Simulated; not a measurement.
What PBE and CCSD(T) cost for ZnHBrCl2

ZnHBrCl2 has 5 atoms, and is taken here as neutral and with spin multiplicity 1. A run at the CCSD(T)/def2-TZVPP level (210 basis functions) needed 81 s, on 8 threads of an Intel Xeon at 2.5 GHz.

Neighbour distances: Zn–Br 2.26 Å, Zn–Cl 2.11 to 2.70 Å, Cl–H 1.29 Å. The geometry need not be a minimum. Single points, run with an electronic-structure code. Each one ran with 8 threads of an Intel Xeon at 2.5 GHz.

Method     Basis                       Energy (hartree)  Correlation energy (hartree)  HOMO–LUMO gap (eV)  Wall time  Notes
BLYP-D4    def2-TZVPP (210 functions)  −5274.81608       –                             –                   1.8 s
PBE-D4     def2-TZVPP (210 functions)  −5273.67834       –                             –                   2.1 s
B97M-V     def2-TZVPP (210 functions)  −5273.64907       –                             –                   6.0 s
r²SCAN-D4  def2-TZVPP (210 functions)  −5274.62100       –                             –                   3.9 s
HF         STO-3G (55 functions)       −5211.74936       –                             –                   2.3 s
B3LYP-D4   def2-TZVPP (210 functions)  −5274.82343       –                             –                   3.6 s
PBE0-D4    def2-TZVPP (210 functions)  −5273.86325       –                             7.23                4.0 s
ωB97M-V    def2-TZVPP (210 functions)  −5274.42204       –                             –                   8.0 s
B2PLYP     def2-TZVPP (210 functions)  −5273.78408       –                             –                   6.0 s      28 frozen orbitals
MP2        def2-QZVPP (359 functions)  −5271.64013       −1.55741                      –                   18 s       28 frozen orbitals
RPA@PBE    def2-TZVPP (210 functions)  −5271.55437       −1.66797                      –                   4.4 s      28 frozen orbitals
CCSD(T)    def2-TZVPP (210 functions)  −5271.15780       −1.19316                      –                   81 s       28 frozen orbitals

With matching settings and hardware, B2PLYP/def2-TZVPP took about 2.9 times as long as PBE-D4/def2-TZVPP, RPA@PBE/def2-TZVPP about 2.1 times and CCSD(T)/def2-TZVPP about 39 times. No ratio to PBE-D4/def2-TZVPP is drawn for MP2/def2-QZVPP, since the runs differ in settings.

The CCSD(T)/def2-TZVPP run was launched with:
    dft run in.yaml --threads 8 --pin off --events-out ev --progress --plain --max-ram 19148MiB

Times are wall-clock times, each measured once on a shared host, where other jobs can slow it. The times of the program are those of a development build of December 2026. Unless noted, its times include a search for a lower state from other starts. Results belong to these settings; their convergence is not shown here.
